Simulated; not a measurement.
# Na4H4O4 at 8 levels of theory: results, times and hardware

Na4H4O4 has 12 atoms, and is taken here as neutral and with spin multiplicity 1. A run at the CCSD(T)/def2-SVP level (136 basis functions) took 70 s, on 4 threads of an Arm Neoverse V1, building on an earlier run. Every run below took under five minutes.

Neighbour distances: Na–Na 3.01 Å, Na–O 2.24 Å, O–H 0.97 Å. Single points, run with an electronic-structure code. Settings: no search from other starts; started from an earlier run. Each one ran with 4 threads of an Arm Neoverse V1.

| Method | Basis | Energy (hartree) | Correlation energy (hartree) | HOMO–LUMO gap (eV) | Wall time | Notes |
| --- | --- | --- | --- | --- | --- | --- |
| BLYP-D4 | def2-TZVP (276 functions) | −952.89327 | – | 3.53 | 6.0 s |  |
| PBE-D4 | def2-TZVP (276 functions) | −952.13914 | – | 3.60 | 6.5 s | also forces |
| r²SCAN-D4 | def2-TZVP (276 functions) | −952.66038 | – | 4.39 | 9.5 s |  |
| HF | def2-TZVP (276 functions) | −949.60678 | – | 11.06 | 5.5 s |  |
| PBE0-D4 | def2-TZVP (276 functions) | −952.18615 | – | 5.71 | 8.5 s |  |
| r²SCAN0-D4 | def2-TZVP (276 functions) | −952.57762 | – | 6.24 | 13 s |  |
| MP2 | def2-TZVP (276 functions) | −951.34007 | −1.73325 | – | 9.0 s | 8 frozen orbitals |
| CCSD(T) | def2-SVP (136 functions) | −949.89902 | −0.88102 | – | 70 s | 8 frozen orbitals |

No ratio to PBE-D4/def2-TZVP is drawn for the higher levels, since the runs differ in settings.

The CCSD(T)/def2-SVP run was launched with `dft run in.yaml --threads 4 --pin off --events-out ev --progress --plain --max-ram 4787MiB`.

Each time is the wall time of a single run on a shared host, where other jobs can slow it. The program was a development build of December 2026, and later builds may differ in speed. The results hold for the settings shown, and need not be converged.
